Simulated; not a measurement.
# In at 2 levels of theory: results, times and hardware

The system is a crystal of composition In. A run at the r²SCAN level (1 atom, 18×18×18 k mesh) took 1.9 min, on 1 thread of an Intel Xeon at 2.5 GHz (Skylake/Cascade Lake).

Cell: 1 atom, space group Pm-3m, edges of 3.091, 3.091 and 3.088 Å, angles of 90°, 29.50 Å³ per atom. Single points with forces, stress, bands on a path, DOS, Bader charges, populations and fields on a grid, run with an electronic-structure code. Settings: an 18×18×18 k mesh; no spin polarisation. Each one ran with 1 thread of an Intel Xeon at 2.5 GHz (Skylake/Cascade Lake).

| Method | Basis | Gap (eV) | Pressure (GPa) | Wall time |
| --- | --- | --- | --- | --- |
| PBE | PAW, 420 eV | none | 0.0 | 64 s |
| r²SCAN | PAW, 500 eV | none | −1.7 | 1.9 min |

No cost ratio is given, since the runs differ in settings.

The r²SCAN run was launched with `dft run input.yaml --threads 1 --pin off --max-ram 2560MiB --backend cpu --events-out ev --progress --plain --runs-dir out`.

Times are wall-clock times, each measured once on a shared host, where other jobs can slow it. The times of the program are those of a development build of December 2026. The results hold for the settings shown, and need not be converged.
